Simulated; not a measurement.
# How long does r²SCAN take for LaRh2P3?

The system is a crystal of composition LaRh2P3. A relaxation of cell and atoms at the r²SCAN+rVV10 level (6 atoms, 6×6×6 k mesh) took 3.1 min, on 2 threads of an Arm Neoverse V2.

Starting cell: 6 atoms, space group Imm2, edges of 5.186 Å, angles of 123.5°, 115.4° and 91.1°, 16.46 Å³ per atom. Relaxation of cell and atoms, computed with an electronic-structure code. Settings: plane waves to 500 eV with PAW; a 6×6×6 k mesh; no spin polarisation. r²SCAN+rVV10 took 3.1 min on 2 threads of an Arm Neoverse V2. Result: relaxed volume 16.88 Å³/atom, no gap.

Starting cell: 6 atoms, space group P1, edges of 5.060, 5.146 and 5.220 Å, angles of 123.5°, 115.4° and 90.1°, 16.19 Å³ per atom. Relaxation of cell and atoms, computed with an electronic-structure code. Further output: fields on a grid. Settings: plane waves to 420 eV with PAW; a 6×6×6 k mesh; no spin polarisation. PBEsol took 12 min on 2 threads of an Arm Neoverse V2. Result: relaxed volume 18.69 Å³/atom, no gap.

The r²SCAN+rVV10 run was launched with `dft run input.yaml --threads 2 --pin off --max-ram 2211MiB --backend cpu --events-out ev --progress --plain --runs-dir out`.

Times are wall-clock times, each measured once on a host shared with other jobs, which makes it rough. The program was a development build of December 2026, and later builds may differ in speed. The results hold for the settings shown, and need not be converged.
